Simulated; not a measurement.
AlSnSiH6 at 2 levels of theory: results, times and hardware

AlSnSiH6 has 9 atoms, and is taken here as neutral and with spin multiplicity 2. A run at the r²SCAN-D4/def2-SVP level (92 basis functions) took 5.4 s, on 2 threads of an Arm Neoverse V2. Every run below took under ten seconds.

Neighbour distances include: Sn–Si 2.88 Å, Al–Sn 2.77 Å, Al–Si 2.63 Å, Sn–H 2.10 Å. No bond of normal length joins AlSnSiH5 and H, which come within 2.02 Å. Single points, run with an electronic-structure code. Settings: unrestricted. Each one ran with 2 threads of an Arm Neoverse V2.

Method     Basis                    Energy (hartree)  Wall time  Notes
r²SCAN-D4  def2-SVP (92 functions)  −749.48226        5.4 s      no search from other starts; core potential
HF         STO-3G (51 functions)    −6491.02526       3.6 s

No ratio is drawn from the two times, since the runs differ in settings. ⟨S²⟩ of the unrestricted determinant reaches 1.06, against 0.75 for a pure spin state.

The r²SCAN-D4/def2-SVP run was launched with:
    dft run input.yaml --threads 2 --pin off --max-ram 4350MiB --events-out events.jsonl --progress --plain --runs-dir runs

Times are wall-clock times, each measured once on a shared host, where other jobs can slow it. The times of the program are those of a development build of December 2026. Unless noted, its times include a search for a lower state from other starts. Results belong to these settings; their convergence is not shown here.
